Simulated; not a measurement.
What r²SCAN and CCSD(T) cost for C4H6BBrO

C4H6BBrO (SMILES BrB1CCC=CO1) has 13 atoms, and is taken here as neutral and with spin multiplicity 1. A run at the CCSD(T)/def2-SVP level (146 basis functions) needed 60 s, on 2 threads of an Intel Xeon at 2.7 GHz.

Neighbour distances include: B–Br 1.93 Å, C–O 1.38 Å, B–O 1.35 Å, C–C 1.34 to 1.54 Å. Single points, computed with an electronic-structure code. Hardware for each run: 2 threads of an Intel Xeon at 2.7 GHz.

Method   Basis                       Energy (hartree)  Correlation energy (hartree)  Wall time  Notes
MP2      def2-TZVPP (318 functions)  −2828.35408       −1.25045                      19 s       15 frozen orbitals
CCSD(T)  def2-SVP (146 functions)    −2827.61219       −1.10786                      60 s       15 frozen orbitals

No cost ratio is given, since the runs differ in settings.

Another geometry was used too. Neighbour distances include: B–Br 1.89 Å, C–O 1.37 Å, B–O 1.34 Å, C–C 1.32 to 1.54 Å. Single point, computed with an electronic-structure code. Settings: def2-SVP (146 functions); no search from other starts. r²SCAN-D4 took 2.7 s on 2 threads of an Intel Xeon at 2.7 GHz. Result: energy −2829.68652 hartree, HOMO–LUMO gap 4.91 eV.

The CCSD(T)/def2-SVP run was launched with:
    dft run input.yaml --threads 2 --pin off --max-ram 5220MiB --events-out events.jsonl --progress --plain --runs-dir runs

Times are wall-clock times, each measured once on a host shared with other jobs, which makes it rough. The times of the program are those of a development build of December 2026. Unless noted, its times include a search for a lower state from other starts. Results belong to these settings; their convergence is not shown here.
